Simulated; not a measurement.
What HF and r²SCAN cost for Ga2N2H8

Ga2N2H8 (SMILES [NH3+][GaH2-][NH+]=[GaH2-]) has 12 atoms, and is taken here as neutral and with spin multiplicity 1. A run at the r²SCAN-D4/def2-SVP level (132 basis functions) took 3.6 s, on 2 threads of an Arm Neoverse V2. Every run below took under ten seconds.

Neighbour distances: Ga–N 1.82 to 2.14 Å, Ga–H 1.55 to 1.58 Å, N–H 1.02 Å. Single points, computed with an electronic-structure code. Each one ran with 2 threads of an Arm Neoverse V2.

Method     Basis                     Energy (hartree)  HOMO–LUMO gap (eV)  Wall time  Notes
r²SCAN-D4  def2-SVP (132 functions)  −3963.40013       4.38                3.6 s      no search from other starts
HF         STO-3G (54 functions)     −3913.94077       –                   0.48 s

No cost ratio is given, since the runs differ in settings.

The r²SCAN-D4/def2-SVP run was launched with:
    dft run input.yaml --threads 2 --pin off --max-ram 6090MiB --events-out events.jsonl --progress --plain --runs-dir runs

Times are wall-clock times, each measured once on a shared host, where other jobs can slow it. The times of the program are those of a development build of December 2026. Unless noted, its times include a search for a lower state from other starts. The results hold for the settings shown, and need not be converged.
